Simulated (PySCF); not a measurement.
# C2H8FGeN: results and run times by method

C2H8FGeN (SMILES [NH2][GeH2][CH2]CF) has 13 atoms, and is taken here as neutral and with spin multiplicity 1. An NMR calculation at the B3LYP/pcSseg-1 level (149 basis functions) finished in 22 s in PySCF, on 1 thread of an Arm Neoverse V1.

Neighbour distances include: Ge–N 1.84 Å, Ge–C 1.98 Å, C–F 1.38 Å, C–C 1.51 Å. NMR calculations, computed with PySCF 2.14.0 (with in-house routines). Settings: pcSseg-1 (149 functions); density fitting. Each one ran with 1 thread of an Arm Neoverse V1.

| Method | Mean C shielding (ppm) | Mean H shielding (ppm) | HOMO–LUMO gap (eV) | Wall time |
| --- | --- | --- | --- | --- |
| KT3 | 130.5 | 28.80 | 5.54 | 25 s |
| PBE | 125.9 | 28.56 | 5.51 | 23 s |
| B3LYP | 126.3 | 28.84 | 7.25 | 22 s |
| LC-ωPBE | 138.6 | 28.87 | 12.83 | 34 s |
| PBE0 | 133.3 | 28.74 | 7.81 | 16 s |

At the same numerical settings on the same kind of machine, PBE0 took about 0.69 times as long as PBE. A ratio under one can come from fewer iterations or a quieter host.

Times are wall-clock times, each measured once on a shared host, where other jobs can slow it. The results hold for the settings shown, and need not be converged.
